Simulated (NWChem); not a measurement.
# C2H5OS: results and run times by method

C2H5OS (SMILES CSC[O]) has 9 atoms, and is taken here as neutral and with spin multiplicity 2. A run at the B3LYP/6-31G* level (74 basis functions) took 92 s in NWChem, on 1 thread of an Intel Xeon 6975P-C (Granite Rapids). Every run below took under five minutes.

Neighbour distances: C–S 1.79 to 1.96 Å, C–O 1.25 Å, C–H 1.09 to 1.11 Å. Single points with forces, run with NWChem 7.3.0. Settings: unrestricted. Hardware for each run: 1 thread of an Intel Xeon 6975P-C (Granite Rapids).
- HF (3-21G, 50 functions): 13 s; energy −548.13440 hartree, dipole 1.62 D
- B3LYP (6-31G*, 74 functions; Cartesian functions): 92 s; energy −552.54777 hartree, dipole 0.78 D

No ratio is drawn from the two times, since the runs differ in settings.

The B3LYP/6-31G* run was launched with `python run.py`.

Times are wall-clock times, each measured once on a shared host, where other jobs can slow it. Results belong to these settings; their convergence is not shown here.
